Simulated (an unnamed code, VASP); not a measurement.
# What r²SCAN cost for CaCuI3

The system is a crystal of composition CaCuI3. A relaxation of cell and atoms at the r²SCAN+rVV10 level (5 atoms, 6×6×6 k mesh) needed 9.5 min in the unnamed code, on 2 threads of an Intel Xeon at 2.5 GHz (Skylake/Cascade Lake).

Starting cell: 5 atoms, space group R3m, edges of 11.071 Å, angles of 22.6°, 35.18 Å³ per atom. Relaxation of cell and atoms, computed with the unnamed code. Settings: plane waves to 500 eV with PAW; a 6×6×6 k mesh; no spin polarisation. r²SCAN+rVV10 took 9.5 min on 2 threads of an Intel Xeon at 2.5 GHz (Skylake/Cascade Lake). Result: relaxed volume 34.98 Å³/atom, gap 1.82 eV.

The cell is the same as at the start above. Single point with forces and stress, computed with VASP 6.6.1. Settings: plane waves to 600 eV with PAW (Ca_sv, Cu, I); a 6×6×6 k mesh; no spin polarisation. PBEsol result: gap 1.41 eV, pressure 0.1 GPa, largest force 0.016 eV/Å.

The r²SCAN+rVV10 run was launched with `dft run input.yaml --threads 2 --pin off --max-ram 2211MiB --backend cpu --events-out ev --progress --plain --runs-dir out`.

Times are wall-clock times, each measured once on a host shared with other jobs, which makes it rough. The unnamed code was a development build of December 2026, and later builds may differ in speed. Gaps are read on the k mesh, which can miss the band edges. The results hold for the settings shown, and need not be converged.
